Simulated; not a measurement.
# Timings for CClNSi: r²SCAN, CCSD(T) and more

CClNSi (SMILES N#C[Si]Cl) has 4 atoms, and is taken here as neutral and with spin multiplicity 3, which need not be its ground state. A run at the CCSD(T)/def2-TZVPP level (146 basis functions) took 3.8 min, on 1 thread of an AMD EPYC (Zen 3). Every run below took under five minutes.

Neighbour distances: Si–Cl 2.03 Å, Si–C 1.81 Å, C–N 1.16 Å. Single points, run with an electronic-structure code. Settings: unrestricted. Hardware for each run: 1 thread of an AMD EPYC (Zen 3).
- r²SCAN-D4 (def2-SVP, 64 functions; no search from other starts): 6.3 s; energy −842.07154 hartree
- HF (STO-3G, 28 functions): 0.77 s; energy −831.28570 hartree

No ratio is drawn from the two times, since the runs differ in settings. ⟨S²⟩ of the unrestricted determinant reaches 2.22, against 2.00 for a pure spin state.

Another geometry was used too. Neighbour distances: Si–Cl 2.05 Å, Si–C 1.81 Å, C–N 1.17 Å. Single point, computed with an electronic-structure code. Settings: def2-TZVPP (146 functions); unrestricted. CCSD(T) (12 frozen orbitals) took 3.8 min on 1 thread of an AMD EPYC (Zen 3). Result: energy −841.41853 hartree, correlation energy −0.64381 hartree.

⟨S²⟩ of the unrestricted determinant reaches 2.18, against 2.00 for a pure spin state.

The CCSD(T)/def2-TZVPP run was launched with `dft run input.yaml --threads 1 --pin off --max-ram 2610MiB --events-out events.jsonl --progress --plain --runs-dir runs`.

Each time is the wall time of a single run on a shared host, where other jobs can slow it. The program was a development build of December 2026, and later builds may differ in speed. Unless noted, its times include a search for a lower state from other starts. Results belong to these settings; their convergence is not shown here.
